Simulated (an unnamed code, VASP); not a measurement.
# How long does HSE06 take for PtTeSe?

The system is a crystal of composition PtTeSe. A run at the HSE06 level (3 atoms, 6×6×4 k mesh) needed 78 s in the unnamed code, on one NVIDIA H100 GPU and 2 threads of an AMD EPYC 7R13 (Zen 3).

Cell: 3 atoms, space group P3m1, edges of 3.908, 3.908 and 5.342 Å, angles of 90°, 90° and 120°, 23.55 Å³ per atom. Single points with forces and stress, run with the unnamed code. Settings: no spin polarisation.

| Method | Basis | k mesh | Gap (eV) | Pressure (GPa) | Largest force (eV/Å) | Wall time | Hardware | Notes |
| --- | --- | --- | --- | --- | --- | --- | --- | --- |
| PBE | PAW, 420 eV | 6×6×4 | none | 2.0 | 0.284 | 4.5 s | 1 thread, Intel Xeon Platinum 8488C (Sapphire Rapids) |  |
| r²SCAN | PAW, 500 eV | 8×8×5 | none | 0.1 | 0.020 | 17 s | 2 threads, Intel Xeon at 2.5 GHz (Skylake/Cascade Lake) |  |
| HSE06 | PAW, 420 eV | 6×6×4 | none | −1.8 | 0.275 | 78 s | 1 × NVIDIA H100 + 2 threads, AMD EPYC 7R13 (Zen 3) | also bands on a path |
| PBE0 | PAW, 420 eV | 6×6×4 | none | −1.8 | 0.301 | 53 s | 1 × NVIDIA H100 + 2 threads, AMD EPYC 7R13 (Zen 3) | also fields on a grid |

No ratio to PBE is drawn for r²SCAN, HSE06 or PBE0, since the runs differ in hardware and settings.

The starting cell is the same as above. Relaxations of cell and atoms, run with VASP 6.6.1. Settings: plane waves to 600 eV with PAW (Pt, Se, Te); an 8×8×5 k mesh; no spin polarisation. Each run used 1 MPI rank on an Intel Xeon 6975P-C (Granite Rapids).

| Method | Relaxed volume (Å³/atom) | Gap (eV) |
| --- | --- | --- |
| PBE | 23.52 | none |
| r²SCAN | 23.56 | none |

The r²SCAN (VASP) run was launched with `mpirun -np 1 vasp_std > vasp.out`.

Each time is the wall time of a single run on a host shared with other jobs, which makes it rough. Other jobs may have used the GPU too. The unnamed code was a development build of December 2026, and later builds may differ in speed. The results hold for the settings shown, and need not be converged.
